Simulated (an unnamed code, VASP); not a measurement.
# Timings for RbLuSe2: r²SCAN

The system is a crystal of composition RbLuSe2. A relaxation of cell and atoms at the r²SCAN+rVV10 level (8 atoms, 6×6×6 k mesh) took 4.2 min in the unnamed code, on 4 threads of an Intel Xeon at 2.5 GHz (Skylake/Cascade Lake).

Starting cell: 8 atoms, space group I4_1/amd, edges of 7.527 Å, angles of 132.3°, 132.3° and 69.7°, 28.57 Å³ per atom. Relaxation of cell and atoms, computed with the unnamed code. Settings: plane waves to 500 eV with PAW; a 6×6×6 k mesh; no spin polarisation. r²SCAN+rVV10 took 4.2 min on 4 threads of an Intel Xeon at 2.5 GHz (Skylake/Cascade Lake). Result: relaxed volume 28.99 Å³/atom, gap 2.13 eV.

The cell is the same as at the start above. Single point with forces and stress, run with VASP 6.6.1. Settings: plane waves to 600 eV with PAW (Lu, Rb_sv, Se); a 6×6×6 k mesh; no spin polarisation; PBEsol with 1 MPI rank on an AMD EPYC (Zen 5). Result: gap 1.65 eV, pressure 0.2 GPa, largest force 0.022 eV/Å.

The r²SCAN+rVV10 run was launched with `dft run input.yaml --threads 4 --pin off --max-ram 4608MiB --backend cpu --events-out ev --progress --plain --runs-dir out`.

Each time is the wall time of a single run on a host shared with other jobs, which makes it rough. The unnamed code was a development build of December 2026, and later builds may differ in speed. Gaps are read on the k mesh, which can miss the band edges. The results hold for the settings shown, and need not be converged.
